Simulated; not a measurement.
# What HF and r²SCAN cost for NHSeOF

NHSeOF (SMILES F.N1=[O+][Se]1) has 5 atoms, and is taken here with a charge of +1 and with spin multiplicity 1. A run at the r²SCAN-D4/def2-SVP level (79 basis functions) took 1.2 s, on 2 threads of an Arm Neoverse V1. Every run below took under ten seconds.

Neighbour distances: Se–O 1.92 Å, N–Se 1.67 Å, N–O 1.26 Å, F–H 0.94 Å. No bond of normal length joins HF and NSeO, which come within 2.55 Å. Single points, run with an electronic-structure code. Hardware for each run: 2 threads of an Arm Neoverse V1.
- r²SCAN-D4 (def2-SVP, 79 functions; no search from other starts): 1.2 s; energy −2630.88404 hartree
- HF (STO-3G, 34 functions): 0.24 s; energy −2599.27476 hartree

No cost ratio is given, since the runs differ in settings.

The r²SCAN-D4/def2-SVP run was launched with `dft run input.yaml --threads 2 --pin off --max-ram 4350MiB --events-out events.jsonl --progress --plain --runs-dir runs`.

Each time is the wall time of a single run on a host shared with other jobs, which makes it rough. The times of the program are those of a development build of December 2026. Unless noted, its times include a search for a lower state from other starts. Results belong to these settings; their convergence is not shown here.
